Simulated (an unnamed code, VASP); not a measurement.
# How long does HSE06 take for NaSnCl3?

The system is a crystal of composition NaSnCl3. A run at the HSE06 level (5 atoms, 2×2×2 k mesh) needed 8.2 s in the unnamed code, on 4 threads of an Arm Neoverse V1.

Cell: 5 atoms, space group Pm-3m, edges of 5.528 Å, angles of 90°, 33.79 Å³ per atom. Single points with forces and stress, run with the unnamed code. Settings: no spin polarisation.

| Method | Basis | k mesh | Gap (eV) | Pressure (GPa) | Wall time | Hardware | Notes |
| --- | --- | --- | --- | --- | --- | --- | --- |
| PBE | PAW, 420 eV | 6×6×6 | 0.62 | 0.4 | 3.5 s | 2 threads, Arm Neoverse V2 | also bands on a path |
| r²SCAN | PAW, 500 eV | 4×4×4 | 0.95 | 0.0 | 2.9 s | 4 threads, Arm Neoverse V1 |  |
| HSE06 | PAW, 420 eV | 2×2×2 | 1.33 | 1.8 | 8.2 s | 4 threads, Arm Neoverse V1 |  |

No ratio to PBE is drawn for r²SCAN or HSE06, since the runs differ in hardware and settings.

Starting cell: 5 atoms, space group Pm-3m, edges of 5.478 Å, angles of 90°, 32.87 Å³ per atom. Relaxation of cell and atoms, computed with VASP 6.6.1. Settings: plane waves to 550 eV with PAW (Cl, Na_pv, Sn_d); a 4×4×4 k mesh; no spin polarisation; r²SCAN+rVV10. Result: relaxed volume 33.25 Å³/atom, gap 0.72 eV.

The HSE06 run was launched with `dft run input.yaml --threads 4 --pin off --max-ram 4608MiB --backend cpu --events-out ev --progress --plain --runs-dir out`.

Each time is the wall time of a single run on a host shared with other jobs, which makes it rough. The times of the unnamed code are those of a development build of December 2026. Gaps are read on the k mesh, which can miss the band edges. The results hold for the settings shown, and need not be converged.
